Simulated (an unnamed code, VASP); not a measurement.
# InGaP2 at 2 levels of theory: results, times and hardware

The system is a crystal of composition InGaP2. A relaxation of cell and atoms at the r²SCAN+rVV10 level (8 atoms, 6×6×6 k mesh) needed 62 s in the unnamed code, on 2 threads of an AMD EPYC 7R13 (Zen 3).

Starting cell: 8 atoms, space group I4_1/amd, edges of 6.467 Å, angles of 131.7°, 131.7° and 70.8°, 18.48 Å³ per atom. Relaxation of cell and atoms, run with the unnamed code. Settings: plane waves to 500 eV with PAW; a 6×6×6 k mesh; no spin polarisation. r²SCAN+rVV10 took 62 s on 2 threads of an AMD EPYC 7R13 (Zen 3). Result: relaxed volume 18.66 Å³/atom, no gap.

The cell is the same as at the start above. Single point with forces and stress, computed with VASP 6.6.1. Settings: plane waves to 500 eV with PAW (Ga_d, In_d, P); a 6×6×6 k mesh; no spin polarisation; PBEsol with 1 MPI rank on an AMD EPYC (Zen 5). Result: no gap, pressure 0.0 GPa.

The r²SCAN+rVV10 run was launched with `dft run input.yaml --threads 2 --pin off --max-ram 29491MiB --backend cpu --events-out ev --progress --plain --runs-dir out`.

Times are wall-clock times, each measured once on a shared host, where other jobs can slow it. The unnamed code was a development build of December 2026, and later builds may differ in speed. The results hold for the settings shown, and need not be converged.
